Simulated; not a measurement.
# Timings for Li5: PBE, CCSD(T) and more

Li5 has 5 atoms, and is taken here as neutral and with spin multiplicity 4, which need not be its ground state. A run at the CCSD(T)/def2-TZVPP level (95 basis functions) finished in 4.0 s, on 4 threads of an Intel Xeon Platinum 8488C (Sapphire Rapids), building on an earlier run.

Neighbour distances: Li–Li 2.91 to 3.03 Å. Single points, run with an electronic-structure code. Settings: unrestricted; no search from other starts. Hardware for each run: 4 threads of an Intel Xeon Platinum 8488C (Sapphire Rapids).

| Method | Basis | Energy (hartree) | Correlation energy (hartree) | Wall time | Notes |
| --- | --- | --- | --- | --- | --- |
| PBE | def2-TZVP (70 functions) | −37.43639 | – | 0.55 s | started from an earlier run |
| r²SCAN | def2-TZVP (70 functions) | −37.52480 | – | 1.0 s | started from an earlier run |
| HF | 6-31G (45 functions) | −37.19996 | – | 0.25 s |  |
| B3LYP | def2-TZVP (70 functions) | −37.57032 | – | 0.65 s | started from an earlier run |
| HSE06 | def2-TZVP (70 functions) | −37.45149 | – | 0.95 s | started from an earlier run |
| LC-ωPBE | def2-TZVP (70 functions) | −37.47026 | – | 1.7 s | started from an earlier run |
| B2PLYP | def2-TZVP (70 functions) | −37.49334 | – | 0.90 s | no frozen orbitals; started from an earlier run |
| MP2 | def2-TZVP (70 functions) | −37.39830 | −0.19099 | 0.30 s | no frozen orbitals; started from an earlier run |
| RPA@PBE | def2-TZVP (70 functions) | −37.63633 | −0.44329 | 0.80 s | no frozen orbitals; started from an earlier run |
| CCSD(T) | def2-TZVPP (95 functions) | −37.46160 | −0.24876 | 4.0 s | no frozen orbitals; started from an earlier run |

No ratio to PBE/def2-TZVP is drawn for the higher levels, because of different settings or a start from an earlier run. ⟨S²⟩ of the unrestricted determinant reaches 3.90, against 3.75 for a pure spin state. The T1 diagnostic reaches 0.049, so coupled cluster is less dependable here than usual.

The CCSD(T)/def2-TZVPP run was launched with `dft run in.yaml --threads 4 --pin off --events-out ev --progress --plain --max-ram 3916MiB`.

Each time is the wall time of a single run on a shared host, where other jobs can slow it. The program was a development build of December 2026, and later builds may differ in speed. Results belong to these settings; their convergence is not shown here.
